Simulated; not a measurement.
# C5H8OSSi at 3 levels of theory: results, times and hardware

C5H8OSSi (SMILES Cc1ccsc1[SiH2]O) has 16 atoms, and is taken here as neutral and with spin multiplicity 1. A run at the CCSD(T)/def2-SVP level (160 basis functions) needed 54 s, on 4 threads of an Arm Neoverse V1. Every run below took under a minute.

Neighbour distances include: C–S 1.72 to 1.75 Å, Si–O 1.67 Å, Si–C 1.87 Å, C–C 1.37 to 1.50 Å. Single points, computed with an electronic-structure code. Each run used 4 threads of an Arm Neoverse V1.

| Method | Basis | Energy (hartree) | Correlation energy (hartree) | Wall time | Notes |
| --- | --- | --- | --- | --- | --- |
| MP2 | def2-TZVPP (382 functions) | −956.84283 | −1.34988 | 17 s | 16 frozen orbitals |
| CCSD(T) | def2-SVP (160 functions) | −956.12575 | −1.18915 | 54 s | 16 frozen orbitals |

No cost ratio is given, since the runs differ in settings.

Another geometry was used too. Neighbour distances include: C–S 1.72 to 1.74 Å, Si–O 1.62 Å, Si–C 1.88 Å, C–C 1.36 to 1.49 Å. Single point, computed with an electronic-structure code. Settings: def2-SVP (160 functions); no search from other starts. r²SCAN-D4 took 2.8 s on 4 threads of an Arm Neoverse V1. Result: energy −957.67102 hartree.

The CCSD(T)/def2-SVP run was launched with `dft run input.yaml --threads 4 --pin off --max-ram 7830MiB --events-out events.jsonl --progress --plain --runs-dir runs`.

Times are wall-clock times, each measured once on a shared host, where other jobs can slow it. The program was a development build of December 2026, and later builds may differ in speed. Unless noted, its times include a search for a lower state from other starts. The results hold for the settings shown, and need not be converged.
